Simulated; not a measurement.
# CBFSi: results and run times by method

CBFSi (SMILES FB=C=[Si]) has 4 atoms, and is taken here as neutral and with spin multiplicity 3, which need not be its ground state. A run at the CCSD(T)/def2-TZVPP level (135 basis functions) needed 2.8 min, on 1 thread of an Intel Xeon at 2.5 GHz (Skylake/Cascade Lake). Every run below took under five minutes.

Neighbour distances: Si–C 1.75 Å, B–F 1.31 Å, B–C 1.47 Å. Single points, computed with an electronic-structure code. Settings: unrestricted. Each run used 1 thread of an Intel Xeon at 2.5 GHz (Skylake/Cascade Lake).

| Method | Basis | Energy (hartree) | Correlation energy (hartree) | Dipole (D) | Wall time | Notes |
| --- | --- | --- | --- | --- | --- | --- |
| PBE0 | def2-TZVPD (157 functions) | −451.92464 | – | 0.96 | 54 s | also forces |
| CCSD(T) | def2-TZVPP (135 functions) | −451.46691 | −0.58189 | – | 2.8 min | 8 frozen orbitals |

No cost ratio is given, since the runs differ in settings.

Another geometry was used too. Neighbour distances: Si–C 1.79 Å, B–F 1.31 Å, B–C 1.37 Å. Single point, computed with an electronic-structure code. Settings: def2-SVP (60 functions); unrestricted; no search from other starts. r²SCAN-D4 took 5.7 s on 1 thread of an Intel Xeon at 2.5 GHz (Skylake/Cascade Lake). Result: energy −451.82281 hartree.

The CCSD(T)/def2-TZVPP run was launched with `dft run input.yaml --threads 1 --pin off --max-ram 2610MiB --events-out events.jsonl --progress --plain --runs-dir runs`.

Each time is the wall time of a single run on a host shared with other jobs, which makes it rough. The times of the program are those of a development build of December 2026. Unless noted, its times include a search for a lower state from other starts. Results belong to these settings; their convergence is not shown here.
